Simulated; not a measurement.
# Timings for SnH4OCl: PBE and B3LYP

SnH4OCl has 7 atoms, and is taken here as neutral and with spin multiplicity 2. A geometry optimisation at the B3LYP/def2-SVP level (78 basis functions) finished in 3.3 min, on 2 threads of an Intel Xeon Platinum 8488C (Sapphire Rapids). Every run below took under five minutes.

Neighbour distances at the start: O–Cl 1.66 Å, Sn–H 1.73 Å, O–H 0.97 Å. No bond of normal length joins SnH3 and HOCl, which come within 3.61 Å. Geometry optimisation, computed with an electronic-structure code. Settings: def2-SVP (78 functions); unrestricted; core potential. B3LYP took 3.3 min on 2 threads of an Intel Xeon Platinum 8488C (Sapphire Rapids). Result: energy −751.93339 hartree, dipole 1.92 D.

Neighbour distances at the start: O–Cl 1.66 Å, Sn–H 1.74 Å, O–H 0.98 Å. No bond of normal length joins SnH3 and HOCl, which come within 3.60 Å. Geometry optimisation, computed with an electronic-structure code. Settings: def2-SVP (78 functions); unrestricted; core potential. PBE took 46 s on 2 threads of an Intel Xeon Platinum 8488C (Sapphire Rapids). Result: energy −751.56850 hartree, dipole 1.95 D.

The B3LYP run was launched with `dft run input.yaml --threads 2 --pin off --max-ram 3072MiB --backend cpu --events-out ev --progress --plain --runs-dir out`.

Each time is the wall time of a single run on a host shared with other jobs, which makes it rough. The times of the program are those of a development build of December 2026. Unless noted, its times include a search for a lower state from other starts. Results belong to these settings; their convergence is not shown here.
